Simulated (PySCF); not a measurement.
# The cost of calculations on EuN2O4

EuN2O4 has 7 atoms, and is taken here with a charge of +1 and with spin multiplicity 1. A run at the B3LYP level (117 basis functions) took 5.4 s in PySCF, on 2 threads of an Arm Neoverse V2, building on an earlier run.

Neighbour distances: Eu–O 2.31 Å, Eu–N 2.76 Å, N–O 1.29 Å. Single points with forces, run with PySCF 2.14.0. Settings: Eu lcecp-1-SVP with ECP52, O def2-SVP, N def2-SVP (117 functions); density fitting; 6 f electrons in the core, outside the multiplicity; started from an earlier run. Each one ran with 2 threads of an Arm Neoverse V2.

| Method | Energy (hartree) | HOMO–LUMO gap (eV) | Wall time |
| --- | --- | --- | --- |
| BP86 | −445.18114 | 2.43 | 5.3 s |
| HF | −442.56500 | 12.46 | 3.2 s |
| B3LYP | −445.08876 | 4.60 | 5.4 s |
| PBE0 | −444.64264 | 5.13 | 5.4 s |

No ratio to BP86 is drawn for B3LYP or PBE0, because of a start from an earlier run.

The B3LYP run was launched with `OMP_NUM_THREADS=2 python run.py`.

Times are wall-clock times, each measured once on a shared host, where other jobs can slow it. The results hold for the settings shown, and need not be converged.
